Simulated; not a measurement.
# What PBE and r²SCAN cost for HfIn30O48

The system is a supercell of composition HfIn30O48 with a charge of −1 per cell. A run at the r²SCAN level (79 atoms, 1×1×1 k mesh) took 47 s, on 8 threads of an Intel Xeon Platinum 8375C (Ice Lake). Every run below took under a minute.

Cell: 79 atoms, edges of 10.289 Å, angles of 90°, 13.79 Å³ per atom. Single points with forces, computed with an electronic-structure code. Settings: a 1×1×1 k mesh; spin-polarised; total moment held. Each run used 8 threads of an Intel Xeon Platinum 8375C (Ice Lake).

| Method | Basis | Gap (eV) | Largest force (eV/Å) | Net moment (μB) | Wall time | Notes |
| --- | --- | --- | --- | --- | --- | --- |
| PBE | PAW (an earlier set), 420 eV | 0.09 | 0.012 | 1.00 | 14 s | started from an earlier run |
| r²SCAN | PAW (an earlier set), 500 eV | 0.15 | 0.283 | 1.00 | 47 s |  |

No ratio is drawn from the two times, since the runs differ in settings.

The r²SCAN run was launched with `dft run input.yaml --threads 8 --pin off --max-ram 19783MiB --backend cpu --events-out ev --progress --plain --runs-dir out`.

Times are wall-clock times, each measured once on a shared host, where other jobs can slow it. The program was a development build of December 2026, and later builds may differ in speed. With spin, its times can include a search for a lower state. Gaps lie between the cell's highest filled and lowest empty level on the k mesh. The results hold for the settings shown, and need not be converged.
